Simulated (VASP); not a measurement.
# RbH3Pb (Pm-3m) in VASP: elastic constants with PBE

Aim: the elastic constants of RbH3Pb with PBE.

All numbers are computed with VASP 6.6.1; they aren't measurements. Logs are shortened: lines on timing, memory, paths and dates and some standing lists are left out, and cuts for length are marked.

## (1) The cell of the first run

Symmetry: Pm-3m, No. 221, cubic system. The conventional cell has a = 4.655 Å, b = 4.655 Å, c = 4.655 Å, α = 90.00°, β = 90.00°, γ = 90.00°. Within 4.3 Å of Rb (site symmetry m-3m) lie 12 H at 3.29 Å and 8 Pb at 4.03 Å. Pb (site symmetry m-3m) has 6 H at 2.33 Å within 3.1 Å. H (site symmetry 4/mmm) has 2 Pb at 2.33 Å within 3.1 Å.

## (2) Elastic constants, PBE (elastic constants by finite strains in the unnamed code)

Contents of INCAR:

```
  PREC = Accurate
  ENCUT = 600
  EDIFF = 1E-8
  ISMEAR = 0
  SIGMA = 0.01
  LREAL = False
  LASPH = True
  NELM = 100
  ALGO = Normal
  ISIF = 3
  LWAVE = False
  LCHARG = True
  GGA = PE
  NBANDS = 21
  IBRION = 6
  NFREE = 2
  POTIM = 0.015
  NSW = 1
```

Contents of KPOINTS:

```
Automatic mesh
0
Gamma
  4 4 4
```

Contents of POSCAR:

```
RbH3Pb
1.0
    4.6546848720      0.0000000000      0.0000000000
    0.0000000000      4.6546848720      0.0000000000
    0.0000000000      0.0000000000      4.6546848720
Rb Pb H
1 1 3
Direct
    0.0000000000      0.0000000000      0.0000000000
    0.5000000000      0.5000000000      0.5000000000
    0.5000000000      0.5000000000      0.0000000000
    0.5000000000      0.0000000000      0.5000000000
    0.0000000000      0.5000000000      0.5000000000
```

Potentials or basis: VASP PAW PBE potentials, release 64 (Rb_sv, Pb_d, H).

Launch:

```bash
$ cat potpaw_PBE.64/Rb_sv/POTCAR potpaw_PBE.64/Pb_d/POTCAR potpaw_PBE.64/H/POTCAR > POTCAR
$ mpirun -np 1 vasp_std > vasp.out
```

OUTCAR:

```text
PREC = Accurate
   ENCUT = 600
   EDIFF = 1E-8
   ISMEAR = 0
   LREAL = False
   LASPH = True
   NELM = 100
   ISIF = 3
   GGA = PE
   IBRION = 6
   NFREE = 2
   POTIM = 0.015
   NSW = 1

 ion  position               nearest neighbor table
   1  0.000  0.000  0.000-   3 3.29   4 3.29   5 3.29   4 3.29   5 3.29   3 3.29   5 3.29   5 3.29
                             3 3.29   4 3.29   4 3.29   3 3.29   2 4.03   2 4.03   2 4.03   2 4.03
   2  0.500  0.500  0.500-   3 2.33   4 2.33   5 2.33   3 2.33   4 2.33   5 2.33   1 4.03   1 4.03
                             1 4.03   1 4.03   1 4.03   1 4.03   1 4.03   1 4.03
   3  0.500  0.500  0.000-   2 2.33   2 2.33   1 3.29   1 3.29   1 3.29   1 3.29
   4  0.500  0.000  0.500-   2 2.33   2 2.33   1 3.29   1 3.29   1 3.29   1 3.29
   5  0.000  0.500  0.500-   2 2.33   2 2.33   1 3.29   1 3.29   1 3.29   1 3.29

  LATTYP: Found a simple cubic cell.
 ALAT       =     4.6546848720

  Lattice vectors:

 A1 = (   4.6546848720,   0.0000000000,   0.0000000000)
 A2 = (   0.0000000000,   4.6546848720,   0.0000000000)
 A3 = (   0.0000000000,   0.0000000000,   4.6546848720)

Analysis of symmetry for initial positions (statically):
=====================================================================
 Subroutine PRICEL returns:
 Original cell was already a primitive cell.

 Routine SETGRP: Setting up the symmetry group for a
 simple cubic supercell.

 Subroutine GETGRP returns: Found 48 space group operations
 (whereof 48 operations were pure point group operations)
 out of a pool of 48 trial point group operations.

The static configuration has the point symmetry O_h .

Analysis of symmetry for dynamics (positions and initial velocities):
=====================================================================
 Subroutine PRICEL returns:
 Original cell was already a primitive cell.

 Routine SETGRP: Setting up the symmetry group for a
 simple cubic supercell.

 Subroutine GETGRP returns: Found 48 space group operations
 (whereof 48 operations were pure point group operations)
 out of a pool of 48 trial point group operations.

[... 347 lines left out ...]

 E-fermi :   2.5886     XC(G=0):  -7.9639

 val. band max:        2.5462141268   @ k =   0.0000   0.0000   0.0000
 cond. band min:       2.9606482787   @ k =   0.0000   0.0000   0.0000
 fundamental gap:      0.4144341519
 Fermi energy:         2.5885859225

 k-point     1 :       0.0000    0.0000    0.0000
  band No.  band energies     occupation
      1     -25.5672      2.00000
      2     -14.7106      2.00000
      3     -14.7104      2.00000
      4     -14.6734      2.00000
      5     -14.6732      2.00000
      6     -14.6732      2.00000
[... 453 lines left out ...]
  FREE ENERGIE OF THE ION-ELECTRON SYSTEM (eV)
  ---------------------------------------------------
  free  energy   TOTEN  =       -13.8928107027 eV

  energy  without entropy=      -13.8928107027  energy(sigma->0) =      -13.89281070

 INTERNAL STRAIN TENSORS FROM STRAINED CELLS
 ============================================

 INTERNAL STRAIN TENSOR FOR ION    1 for displacements in x,y,z  (eV/Angst):
          X           Y           Z          XY          YZ          ZX
  --------------------------------------------------------------------------------
  x     0.00000     0.00000     0.00000     0.00000     0.00000     0.00000
  y     0.00000     0.00000     0.00000     0.00000     0.00000     0.00000
  z     0.00000     0.00000     0.00000     0.00000     0.00000     0.00000

 INTERNAL STRAIN TENSORS FROM DISPLACED ATOMS
 ============================================

 INTERNAL STRAIN TENSOR FOR ION    1 for displacements in x,y,z  (eV/Angst):
          X           Y           Z          XY          YZ          ZX
  --------------------------------------------------------------------------------
  x     0.00000     0.00000     0.00000     0.00000     0.00000     0.00000
  y     0.00000     0.00000     0.00000     0.00000     0.00000     0.00000
  z     0.00000     0.00000     0.00000     0.00000     0.00000     0.00000

 INTERNAL STRAIN TENSOR FOR ION    5 for displacements in x,y,z  (eV/Angst):
          X           Y           Z          XY          YZ          ZX
  --------------------------------------------------------------------------------
  x     0.00000     0.00000     0.00000     0.00000     0.00000     0.00000
  y     0.00000     0.00000     0.00000     0.00000     0.00000     0.00000
  z     0.00000     0.00000     0.00000     0.00000     0.00000     0.00000

 Eigenvectors and eigenvalues of the dynamical matrix
 ----------------------------------------------------

   1 f  =    8.048402 THz    50.569600 2PiTHz  268.465787 cm-1    33.285500 meV
             X         Y         Z           dx          dy          dz
      0.000000  0.000000  0.000000    -0.025301   -0.019066    0.000000
      2.327342  2.327342  2.327342     0.104043    0.078402   -0.000000
      2.327342  2.327342  0.000000    -0.548348   -0.413208   -0.000000
      2.327342  0.000000  2.327342    -0.548348   -0.119109   -0.000000
      0.000000  2.327342  2.327342    -0.158063   -0.413208    0.000000
[... 105 lines left out ...]
  15 f/i=   33.714163 THz   211.832332 2PiTHz 1124.583420 cm-1   139.430511 meV
             X         Y         Z           dx          dy          dz
      0.000000  0.000000  0.000000     0.000133    0.000129   -0.006012
      2.327342  2.327342  2.327342     0.000969    0.000943   -0.043934
      2.327342  2.327342  0.000000     0.003195    0.003110    0.977295
      2.327342  0.000000  2.327342     0.003195   -0.020981   -0.144884
      0.000000  2.327342  2.327342    -0.021549    0.003110   -0.144884

--------------------------------------------------------------------------------------------------------

 ELASTIC MODULI CONTR FROM IONIC RELAXATION (kBar)
 Direction    XX          YY          ZZ          XY          YZ          ZX
 --------------------------------------------------------------------------------
 XX           0.0000      0.0000      0.0000      0.0000      0.0000      0.0000
 YY           0.0000      0.0000      0.0000      0.0000      0.0000      0.0000
 ZZ           0.0000      0.0000      0.0000      0.0000      0.0000      0.0000
 XY           0.0000      0.0000      0.0000      0.0000      0.0000      0.0000
 YZ           0.0000      0.0000      0.0000      0.0000      0.0000      0.0000
 ZX           0.0000      0.0000      0.0000      0.0000      0.0000      0.0000
 --------------------------------------------------------------------------------

 TOTAL ELASTIC MODULI (kBar)
 Direction    XX          YY          ZZ          XY          YZ          ZX
 --------------------------------------------------------------------------------
 XX         632.3350     60.3814     60.3814     -0.0000     -0.0000      0.0000
 YY          60.3814    632.3350     60.3814      0.0000     -0.0000      0.0000
 ZZ          60.3814     60.3814    632.3350      0.0000     -0.0000      0.0000
 XY          -0.0000      0.0000      0.0000     70.8089      0.0000      0.0000
 YZ          -0.0000     -0.0000     -0.0000      0.0000     70.8089      0.0000
 ZX           0.0000      0.0000      0.0000      0.0000      0.0000     70.8089
 --------------------------------------------------------------------------------
```

OSZICAR:

```text
N       E                     dE             d eps       ncg     rms          rms(c)
DAV:   1     0.228091997362E+03    0.22809E+03   -0.13276E+04   420   0.135E+03
DAV:   2     0.561223318599E+01   -0.22248E+03   -0.21170E+03   425   0.323E+02
DAV:   3    -0.140503951304E+02   -0.19663E+02   -0.19429E+02   528   0.102E+02
DAV:   4    -0.149410991699E+02   -0.89070E+00   -0.88896E+00   669   0.210E+01
[... 257 lines left out ...]
DAV:   4    -0.138928086698E+02   -0.38363E-05   -0.12570E-05  1056   0.216E-02    0.567E-03
DAV:   5    -0.138928106997E+02   -0.20298E-05   -0.30966E-06   858   0.935E-03    0.824E-04
DAV:   6    -0.138928106772E+02    0.22411E-07   -0.13149E-07  1007   0.236E-03    0.514E-04
DAV:   7    -0.138928106979E+02   -0.20681E-07   -0.70406E-08   844   0.166E-03    0.143E-04
DAV:   8    -0.138928107027E+02   -0.47362E-08   -0.35502E-09   645   0.447E-04
  21 F= -.13892811E+02 E0= -.13892811E+02  d E =-.140623E-11
```

It took 8.2 min on 1 thread of Intel Xeon 6975P-C (Granite Rapids), shared host; peak memory 0.33 GiB.

Results:

- Elastic constants C11, C12, C44: 64, 7, 7 GPa
- Voigt bulk modulus: 26 GPa
- Highest phonon frequency at Γ, LO-TO splitting left out: 268 cm⁻¹
- Most unstable mode: 1125i cm⁻¹

Phonon frequencies in cm⁻¹ (negative: imaginary):
```csv
q point,frequencies
"(0.000, 0.000, 0.000)",-1125 -1125 -1125 0 0 0 51 51 51 64 64 64 268 268 268
```

Elastic tensor in Voigt notation (GPa, in the Cartesian axes of the cell as first typed):
```
64  7  7  0  0  0
 7 64  7  0  0  0
 7  7 64  0  0  0
 0  0  0  7  0  0
 0  0  0  0  7  0
 0  0  0  0  0  7
```

Clamped-ion elastic tensor (GPa):
```
64  7  7  0  0  0
 7 64  7  0  0  0
 7  7 64  0  0  0
 0  0  0  7  0  0
 0  0  0  0  7  0
 0  0  0  0  0  7
```

Note on the elastic constants: the cell is under a pressure of 0.49 GPa, the mean of the first three numbers on the first "in kB" line of OUTCAR. By the convention of its IBRION = 6 tables, VASP leaves the pressure out of the nine constants of the upper-left block (C11, C12, …, C33). The slopes of stress against strain, which give the moduli and decide stability, include it. So 0.49 GPa was added to those nine, and the others, such as C44, are unchanged. That makes C11 64 GPa in place of 63, and the Voigt bulk modulus 26 GPa in place of 25. The table in the OUTCAR excerpt is as VASP printed it.

Caveat: the cell differs from its parent crystal (elastic constants by finite strains in the unnamed code); some modes are imaginary; spin-orbit coupling is left out, which moves the levels of the heavy elements.
